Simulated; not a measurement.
# The cost of calculations on Si2N2O

Si2N2O has 5 atoms, and is taken here with a charge of −1 and with spin multiplicity 2. A run at the PBE0-D4/def2-TZVPD level (200 basis functions) needed 8.0 s, on 4 threads of an Arm Neoverse V2. Every run below took under a minute.

Neighbour distances: Si–Si 2.38 Å, Si–O 1.67 to 1.80 Å, Si–N 1.94 Å, N–N 1.13 Å. Single points, run with an electronic-structure code. Settings: def2-TZVPD (200 functions); unrestricted; no search from other starts. Each one ran with 4 threads of an Arm Neoverse V2.

| Method | Energy (hartree) | Wall time | Notes |
| --- | --- | --- | --- |
| PBE-D4 | −763.36795 | 7.0 s | started from an earlier run |
| r²SCAN-D4 | −763.69331 | 10 s | started from an earlier run |
| PBE0-D4 | −763.38895 | 8.0 s |  |

No ratio to PBE-D4 is drawn for r²SCAN-D4 or PBE0-D4, because of different settings or a start from an earlier run. The highest filled level lies above zero in at least one run, where the extra charge is then held only by the finite basis.

The PBE0-D4 run was launched with `dft run in.yaml --threads 4 --pin off --events-out ev --progress --plain --max-ram 4787MiB`.

Times are wall-clock times, each measured once on a shared host, where other jobs can slow it. The program was a development build of December 2026, and later builds may differ in speed. Results belong to these settings; their convergence is not shown here.
